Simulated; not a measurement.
# The cost of calculations on Mg2ZnS3

The system is a crystal of composition Mg2ZnS3. A run at the HSE06 level (6 atoms, 6×6×6 k mesh) needed 8.9 min, on 4 threads of an Intel Xeon 6975P-C (Granite Rapids). Every run below took under ten minutes.

Cell: 6 atoms, space group I-4m2, edges of 8.891 Å, angles of 154.2°, 154.2° and 36.7°, 22.10 Å³ per atom. Single points with forces and stress, run with an electronic-structure code. Settings: plane waves to 420 eV with PAW; no spin polarisation. Hardware for each run: 4 threads of an Intel Xeon 6975P-C (Granite Rapids).
- PBE (6×6×6 mesh): 1.4 s; gap 2.78 eV, pressure 0.0 GPa, largest force 0.000 eV/Å
- PBEsol (8×8×8 mesh; also bands on a path, DOS, Bader charges, populations and fields on a grid): 25 s; gap 2.63 eV, pressure −1.9 GPa, largest force 0.161 eV/Å
- HSE06 (6×6×6 mesh; also bands on a path, DOS, populations and fields on a grid): 8.9 min; gap 3.91 eV, pressure −0.9 GPa, largest force 0.042 eV/Å

No ratio to PBE is drawn for HSE06, since the runs differ in settings. The gap is 1.13 eV wider with HSE06 than with PBE.

The HSE06 run was launched with `dft run input.yaml --threads 4 --pin off --max-ram 8192MiB --backend cpu --events-out ev --progress --plain --runs-dir out`.

Each time is the wall time of a single run on a host shared with other jobs, which makes it rough. The times of the program are those of a development build of December 2026. Gaps are read on the k mesh, which can miss the band edges. Results belong to these settings; their convergence is not shown here.
